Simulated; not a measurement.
# MgSiH2: results and run times by method

MgSiH2 has 4 atoms, and is taken here as neutral and with spin multiplicity 1. A run at the CCSD(T)/def2-QZVPP level (193 basis functions) finished in 21 s, on 1 thread of an Arm Neoverse V1. Every run below took under a minute.

Neighbour distances: Mg–Si 2.52 Å, Si–H 1.54 Å. The geometry need not be a minimum. Single points, run with an electronic-structure code.

| Method | Basis | Energy (hartree) | Correlation energy (hartree) | Wall time | Hardware | Notes |
| --- | --- | --- | --- | --- | --- | --- |
| BLYP | def2-QZVPP (193 functions) | −490.74533 | – | 6.5 s | 1 thread, Arm Neoverse V1 | unrestricted |
| PBE | def2-QZVPP (193 functions) | −490.46398 | – | 6.0 s | 1 thread, Arm Neoverse V1 | unrestricted |
| B97M-V | def2-QZVPP (193 functions) | −490.61894 | – | 44 s | 1 thread, Arm Neoverse V1 | unrestricted |
| r²SCAN | def2-QZVPP (193 functions) | −490.67480 | – | 48 s | 1 thread, Arm Neoverse V1 | unrestricted |
| HF | def2-QZVPP (193 functions) | −489.66486 | – | 13 s | 1 thread, Arm Neoverse V1 | unrestricted |
| B3LYP | def2-QZVPP (193 functions) | −490.78154 | – | 11 s | 1 thread, Arm Neoverse V1 | unrestricted |
| PBE0 | def2-QZVPP (193 functions) | −490.50341 | – | 17 s | 1 thread, Arm Neoverse V1 | unrestricted |
| ωB97M-V | def2-QZVPP (193 functions) | −490.69342 | – | 28 s | 1 thread, Arm Neoverse V1 | unrestricted |
| B2PLYP | def2-QZVPP (193 functions) | −490.49492 | – | 34 s | 1 thread, Arm Neoverse V1 | 10 frozen orbitals; unrestricted |
| RPA@PBE | 6-31G (30 functions) | −489.72403 | −0.17585 | 2.8 s | 1 thread, Arm Neoverse V2 | 10 frozen orbitals; unrestricted |
| MRCISD+Q(2,2) | 6-31G (30 functions) | −489.67218 | – | 0.91 s | 1 thread, Arm Neoverse V2 | frozen core |
| CCSD(T) | def2-QZVPP (193 functions) | −489.86142 | −0.20842 | 21 s | 1 thread, Arm Neoverse V1 | 10 frozen orbitals |
| CCSDT(Q) | 6-31G (30 functions) | −489.67296 | −0.11021 | 1.2 s | 1 thread, Arm Neoverse V2 | 10 frozen orbitals |
| CCSDTQ | 6-31G (30 functions) | −489.67298 | −0.11023 | 7.5 s | 1 thread, Arm Neoverse V2 | 10 frozen orbitals |
| full CI | 6-31G (30 functions) | −489.67299 | – | 44 s | 1 thread, Arm Neoverse V2 | 10 frozen orbitals |

On like hardware and at like settings, full CI/6-31G took about 35 times as long as CCSDT(Q)/6-31G. ⟨S²⟩ of the unrestricted determinant reaches 0.69, against 0.00 for a pure spin state.

Another geometry was used too. No bond of normal length joins Si, Mg, H and H, which come within 2.03 Å. The geometry need not be a minimum. Single points, computed with an electronic-structure code. Settings: 6-31G (30 functions). Each run used 1 thread of an Arm Neoverse V2.

| Method | Energy (hartree) | Correlation energy (hartree) | Wall time | Notes |
| --- | --- | --- | --- | --- |
| PBE | −490.31732 | – | 1.1 s | unrestricted |
| MP2 | −489.58509 | −0.08337 | 0.18 s | 6 frozen orbitals; density fitting; also forces |

No ratio is drawn from the two times, since the runs differ in settings.

The CCSD(T)/def2-QZVPP run was launched with `dft run in.yaml --threads 1 --pin off --events-out ev --progress --plain --max-ram 2393MiB`.

Each time is the wall time of a single run on a host shared with other jobs, which makes it rough. The times of the program are those of a development build of December 2026. Unless noted, its times include a search for a lower state from other starts. The results hold for the settings shown, and need not be converged.
